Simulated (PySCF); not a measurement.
# C2H6O2Sm at 4 levels of theory: results, times and hardware

C2H6O2Sm has 11 atoms, and is taken here as neutral and with spin multiplicity 1. A run at the ωB97X level (117 basis functions) finished in 9.8 s in PySCF, on 2 threads of an Arm Neoverse V2, building on an earlier run. Every run below took under ten seconds.

Neighbour distances: Sm–O 2.23 Å, C–O 1.38 Å, C–H 1.11 Å. Single points with forces, computed with PySCF 2.14.0. Settings: Sm lcecp-0-SVP with ECP52, O def2-SVP, C def2-SVP, H def2-SVP (117 functions); density fitting; 6 f electrons in the core, outside the multiplicity; started from an earlier run. Each one ran with 2 threads of an Arm Neoverse V2.

| Method | Energy (hartree) | HOMO–LUMO gap (eV) | Wall time |
| --- | --- | --- | --- |
| BLYP | −258.90559 | 2.30 | 8.3 s |
| PBE | −258.74453 | 2.44 | 8.4 s |
| HF | −257.31119 | 9.92 | 3.2 s |
| ωB97X | −258.95764 | 8.50 | 9.8 s |

No ratio to PBE is drawn for ωB97X, because of a start from an earlier run.

The ωB97X run was launched with `OMP_NUM_THREADS=2 python run.py`.

Times are wall-clock times, each measured once on a host shared with other jobs, which makes it rough. Results belong to these settings; their convergence is not shown here.
